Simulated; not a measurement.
# Timings for Pd3S3: PBE and PBE0

Pd3S3 has 6 atoms, and is taken here with a charge of −1 and with spin multiplicity 2. A run at the PBE0-D4/def2-TZVPD level (258 basis functions) needed 2.0 min, on 4 threads of an Arm Neoverse V1, building on an earlier run. Every run below took under five minutes.

Neighbour distances: Pd–Pd 2.57 Å, Pd–S 2.26 to 2.39 Å. Single points, run with an electronic-structure code. Settings: def2-TZVPD (258 functions); unrestricted; no search from other starts; core potential; started from an earlier run. Hardware for each run: 4 threads of an Arm Neoverse V1.
- PBE-D4 (also forces): 18 s; energy −1578.20577 hartree
- PBE0-D4: 2.0 min; energy −1578.13640 hartree

No ratio is drawn from the two times, since the runs differ in settings.

The PBE0-D4 run was launched with `dft run in.yaml --threads 4 --pin off --events-out ev --progress --plain --max-ram 4787MiB`.

Each time is the wall time of a single run on a host shared with other jobs, which makes it rough. The times of the program are those of a development build of December 2026. The results hold for the settings shown, and need not be converged.
